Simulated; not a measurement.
# Timings for Si2H4Cl: PBE, CCSD(T) and more

Si2H4Cl (SMILES [SiH3][SiH-]Cl) has 7 atoms, and is taken here with a charge of −1 and with spin multiplicity 1. A run at the CCSD(T)/def2-TZVPPD level (215 basis functions) took 46 s, on 2 threads of an Arm Neoverse V2. Every run below took under a minute.

Neighbour distances: Si–Cl 2.23 Å, Si–Si 2.37 Å, Si–H 1.51 to 1.54 Å. Single points, computed with an electronic-structure code. Settings: def2-TZVPPD (215 functions). Each one ran with 2 threads of an Arm Neoverse V2.
- PBE-D4: 2.3 s; energy −1041.20726 hartree
- r²SCAN-D4: 4.3 s; energy −1041.60706 hartree
- B3LYP-D4: 3.2 s; energy −1041.76831 hartree
- PBE0-D4: 3.2 s; energy −1041.30026 hartree, HOMO–LUMO gap 4.61 eV
- ωB97M-V: 11 s; energy −1041.61560 hartree
- CCSD(T) (15 frozen orbitals): 46 s; energy −1040.30579 hartree, correlation energy −0.53436 hartree

At the same numerical settings on the same kind of machine, r²SCAN-D4 took about 1.9 times as long as PBE-D4, ωB97M-V about 4.8 times and CCSD(T) about 20 times.

The CCSD(T) run was launched with `dft run in.yaml --threads 2 --pin off --events-out ev --progress --plain --max-ram 4352MiB`.

Each time is the wall time of a single run on a host shared with other jobs, which makes it rough. The times of the program are those of a development build of December 2026. Unless noted, its times include a search for a lower state from other starts. Results belong to these settings; their convergence is not shown here.
